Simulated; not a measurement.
CS: results and run times by method

CS has 2 atoms, and is taken here with a charge of +1 and with spin multiplicity 4, which need not be its ground state. A run at the CCSD(T)/cc-pVTZ level (64 basis functions) finished in 17 s, on 1 thread of an Arm Neoverse V2. Every run below took under a minute.

No bond of normal length joins C and S, which come within 2.69 Å. The geometry need not be a minimum. Single points, run with an electronic-structure code. Each one ran with 1 thread of an Arm Neoverse V2.

Method          Basis                   Energy (hartree)  Correlation energy (hartree)  Wall time  Notes
BLYP            6-31G (22 functions)    −435.60660        –                             1.7 s      unrestricted
PBE             6-31G (22 functions)    −435.37776        –                             1.8 s      unrestricted
r²SCAN          6-31G (22 functions)    −435.54652        –                             2.5 s      unrestricted; also forces
HF              6-31G (22 functions)    −434.81472        –                             0.30 s     unrestricted
B3LYP           6-31G (22 functions)    −435.62037        –                             0.63 s     unrestricted
HSE06           6-31G (22 functions)    −435.40044        –                             0.75 s     unrestricted
ωB97M-V         6-31G (22 functions)    −435.56154        –                             3.2 s      unrestricted; also forces
B2PLYP          6-31G (22 functions)    −435.40044        –                             0.81 s     6 frozen orbitals; unrestricted
MP2             6-31G (22 functions)    −434.86028        −0.04556                      0.51 s     6 frozen orbitals; unrestricted
RPA@PBE         6-31G (22 functions)    −434.97679        −0.19327                      2.8 s      6 frozen orbitals; unrestricted
SC-NEVPT2(5,5)  6-31G (22 functions)    −434.88115        –                             0.78 s     frozen core; restricted open-shell
CCSD(T)         6-31G (22 functions)    −434.90290        −0.10187                      2.0 s      6 frozen orbitals; restricted open-shell; also forces
CCSD(T)         cc-pVTZ (64 functions)  −435.10484        −0.25677                      17 s       6 frozen orbitals; restricted open-shell
CCSDT(Q)        6-31G (22 functions)    −434.90456        −0.10353                      4.6 s      6 frozen orbitals; restricted open-shell
CCSDTQ          6-31G (22 functions)    −434.90457        −0.10354                      32 s       6 frozen orbitals; restricted open-shell
full CI         6-31G (22 functions)    −434.90456        –                             26 s       6 frozen orbitals; restricted open-shell

No ratio to PBE/6-31G is drawn for the higher levels, because of different settings or searches for a lower state. ⟨S²⟩ of the unrestricted determinant reaches 4.29, against 3.75 for a pure spin state. CCSDTQ/6-31G lies 1.67 millihartree below CCSD(T)/6-31G. The T1 diagnostic reaches 0.056, so coupled cluster is less dependable here than usual.

The CCSD(T)/cc-pVTZ run was launched with:
    dft run in.yaml --threads 1 --pin off --events-out ev --progress --plain --max-ram 2393MiB

Times are wall-clock times, each measured once on a host shared with other jobs, which makes it rough. The program was a development build of December 2026, and later builds may differ in speed. Unless noted, its times include a search for a lower state from other starts. Results belong to these settings; their convergence is not shown here.
